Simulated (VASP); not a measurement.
# What PBE and HSE06 cost for Zr2BiSe2

The system is a crystal of composition Zr2BiSe2. A run at the HSE06 level (5 atoms, 3×3×3 k mesh) needed 27 min in VASP, with 1 MPI rank on an Intel Xeon.

Cell: 5 atoms, space group I4/mmm, edges of 4.169, 4.169 and 7.565 Å, angles of 74°, 74° and 90°, 24.22 Å³ per atom. Single points with forces and stress, run with VASP 6.6.1. Settings: no spin polarisation.

| Method | Basis | k mesh | Gap (eV) | Pressure (GPa) | Largest force (eV/Å) | Wall time | Hardware |
| --- | --- | --- | --- | --- | --- | --- | --- |
| PBE | PAW (Bi_d, Se, Zr_sv), 520 eV | 9×9×9 | none | 18.6 | 5.844 | 17 min | 1 MPI rank, Intel Xeon Platinum 8259CL (Cascade Lake) |
| HSE06 | PAW (Bi_d, Se, Zr_sv), 400 eV | 3×3×3 | none | 16.3 | 5.820 | 27 min | 1 MPI rank, Intel Xeon |

No ratio is drawn from the two times, since the runs differ in hardware and settings. The forces show that the atoms are well away from equilibrium. The time of HSE06 includes a first step with PBE, which took 16 s.

Each step of the HSE06 run was launched with `mpirun -np 1 vasp_std > vasp.out`.

Times are wall-clock times, each measured once on a host shared with other jobs, which makes it rough. The 3×3×3 mesh is coarse, and a denser one would cost more. Results belong to these settings; their convergence is not shown here.
